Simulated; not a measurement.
# The cost of calculations on C12H11IO

C12H11IO has 25 atoms, and is taken here with a charge of +1 and with spin multiplicity 2. A run at the PBE0-D4/def2-SVP level (263 basis functions) needed 28 s, on 4 threads of an Arm Neoverse V2. Every run below took under five minutes.

Neighbour distances include: O–I 2.14 Å, C–I 2.25 Å, C–C 1.40 to 1.41 Å, O–H 0.98 Å. Single points, computed with an electronic-structure code. Settings: unrestricted; core potential. Each run used 4 threads of an Arm Neoverse V2.
- PBE-D4 (def2-SVP, 263 functions; no search from other starts; started from an earlier run): 15 s; energy −835.35797 hartree
- HF (def2-mTZVPP, 343 functions; also forces): 3.3 min; energy −831.97694 hartree
- PBE0-D4 (def2-SVP, 263 functions; no search from other starts): 28 s; energy −835.39982 hartree

No ratio to PBE-D4/def2-SVP is drawn for PBE0-D4/def2-SVP, since the runs differ in settings. ⟨S²⟩ of the unrestricted determinant reaches 2.30, against 0.75 for a pure spin state.

The PBE0-D4/def2-SVP run was launched with `dft run in.yaml --threads 4 --pin off --events-out ev --progress --plain --max-ram 6963MiB`.

Times are wall-clock times, each measured once on a host shared with other jobs, which makes it rough. The times of the program are those of a development build of December 2026. Unless noted, its times include a search for a lower state from other starts. Results belong to these settings; their convergence is not shown here.
